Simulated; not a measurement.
# What PBE and r²SCAN cost for LuGa3As4

The system is a crystal of composition LuGa3As4. A run at the r²SCAN level (8 atoms, 6×6×6 k mesh) finished in 30 s, on 2 threads of an Arm Neoverse V2. Every run below took under a minute.

Cell: 8 atoms, space group Pm-3m, edges of 5.486 Å, angles of 90°, 20.63 Å³ per atom. Single points with forces, stress and bands on a path, computed with an electronic-structure code. Settings: a 6×6×6 k mesh; no spin polarisation. Hardware for each run: 2 threads of an Arm Neoverse V2.
- PBE (plane waves to 420 eV with PAW): 14 s; no gap, pressure 1.9 GPa
- r²SCAN (plane waves to 500 eV with PAW): 30 s; no gap, pressure −0.2 GPa

No ratio is drawn from the two times, since the runs differ in settings.

The r²SCAN run was launched with `dft run input.yaml --threads 2 --pin off --max-ram 3686MiB --backend cpu --events-out ev --progress --plain --runs-dir out`.

Each time is the wall time of a single run on a host shared with other jobs, which makes it rough. The times of the program are those of a development build of December 2026. The results hold for the settings shown, and need not be converged.
